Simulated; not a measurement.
# How long does RPA@PBE take for K2Se?

K2Se has 3 atoms, and is taken here with a charge of −1 and with spin multiplicity 2. A run at the RPA@PBE/def2-TZVPD level (129 basis functions) took 4.6 s, on 4 threads of an Arm Neoverse V1, building on an earlier run.

Neighbour distances: K–Se 2.95 Å, K–K 4.57 Å. Single points, computed with an electronic-structure code. Settings: def2-TZVPD (129 functions); unrestricted; no search from other starts; started from an earlier run. Each run used 4 threads of an Arm Neoverse V1.

| Method | Energy (hartree) | Correlation energy (hartree) | Wall time | Notes |
| --- | --- | --- | --- | --- |
| BLYP-D4 | −3601.52405 | – | 4.3 s |  |
| PBE-D4 | −3600.69741 | – | 3.2 s |  |
| r²SCAN-D4 | −3601.40586 | – | 10 s |  |
| r²SCAN0-D4 | −3601.39928 | – | 11 s |  |
| ωB97M-V | −3601.29318 | – | 24 s |  |
| ωB97X-V | −3601.08893 | – | 33 s |  |
| B2PLYP | −3600.80872 | – | 9.0 s | 19 frozen orbitals |
| MP2 | −3598.83777 | −0.61146 | 2.8 s | 19 frozen orbitals |
| RPA@PBE | −3599.13703 | −0.94544 | 4.6 s | 19 frozen orbitals |

No ratio to PBE-D4 is drawn for the higher levels, because of a start from an earlier run. The highest filled level lies above zero in at least one run, where the extra charge is then held only by the finite basis.

The RPA@PBE run was launched with `dft run in.yaml --threads 4 --pin off --events-out ev --progress --plain --max-ram 3916MiB`.

Each time is the wall time of a single run on a shared host, where other jobs can slow it. The program was a development build of December 2026, and later builds may differ in speed. Results belong to these settings; their convergence is not shown here.
